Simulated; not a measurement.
How long does r²SCAN take for CH4NNaO?

CH4NNaO (SMILES NC=[O+][NaH-]) has 8 atoms, and is taken here as neutral and with spin multiplicity 1. A run at the r²SCAN-D4/def2-SVP level (77 basis functions) needed 2.0 s, on 1 thread of an Arm Neoverse V1. Every run below took under ten seconds.

Neighbour distances include: Na–O 2.10 Å, C–O 1.21 Å, C–N 1.33 Å, Na–H 1.58 Å. Single points, computed with an electronic-structure code. Hardware for each run: 1 thread of an Arm Neoverse V1.

Method     Basis                    Energy (hartree)  Wall time  Notes
r²SCAN-D4  def2-SVP (77 functions)  −332.44175        2.0 s      no search from other starts
HF         STO-3G (28 functions)    −327.02967        0.14 s

No ratio is drawn from the two times, since the runs differ in settings.

The r²SCAN-D4/def2-SVP run was launched with:
    dft run input.yaml --threads 1 --pin off --max-ram 2610MiB --events-out events.jsonl --progress --plain --runs-dir runs

Times are wall-clock times, each measured once on a shared host, where other jobs can slow it. The times of the program are those of a development build of December 2026. Unless noted, its times include a search for a lower state from other starts. The results hold for the settings shown, and need not be converged.
